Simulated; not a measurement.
# Timings for C3H2FNS: r²SCAN, CCSD(T) and more

C3H2FNS (SMILES Fc1cscn1) has 8 atoms, and is taken here as neutral and with spin multiplicity 1. A run at the CCSD(T)/def2-SVP level (98 basis functions) took 6.3 s, on 2 threads of an Intel Xeon at 2.7 GHz. Every run below took under ten seconds.

Neighbour distances include: C–S 1.72 to 1.74 Å, C–F 1.32 Å, C–N 1.30 to 1.35 Å, C–C 1.37 Å. Single points, computed with an electronic-structure code. Each run used 2 threads of an Intel Xeon at 2.7 GHz.
- MP2 (def2-TZVPP, 225 functions; 10 frozen orbitals): 5.4 s; energy −667.36269 hartree, correlation energy −1.08525 hartree
- CCSD(T) (def2-SVP, 98 functions; 10 frozen orbitals): 6.3 s; energy −666.73720 hartree, correlation energy −0.92081 hartree

No ratio is drawn from the two times, since the runs differ in settings.

Another geometry was used too. Neighbour distances include: C–S 1.71 to 1.73 Å, C–F 1.33 Å, C–N 1.28 to 1.35 Å, C–C 1.36 Å. Single point, computed with an electronic-structure code. Settings: def2-SVP (98 functions); no search from other starts. r²SCAN-D4 took 1.7 s on 2 threads of an Arm Neoverse V2. Result: energy −667.79970 hartree, HOMO–LUMO gap 4.61 eV.

The CCSD(T)/def2-SVP run was launched with `dft run input.yaml --threads 2 --pin off --max-ram 4350MiB --events-out events.jsonl --progress --plain --runs-dir runs`.

Times are wall-clock times, each measured once on a shared host, where other jobs can slow it. The program was a development build of December 2026, and later builds may differ in speed. Unless noted, its times include a search for a lower state from other starts. The results hold for the settings shown, and need not be converged.
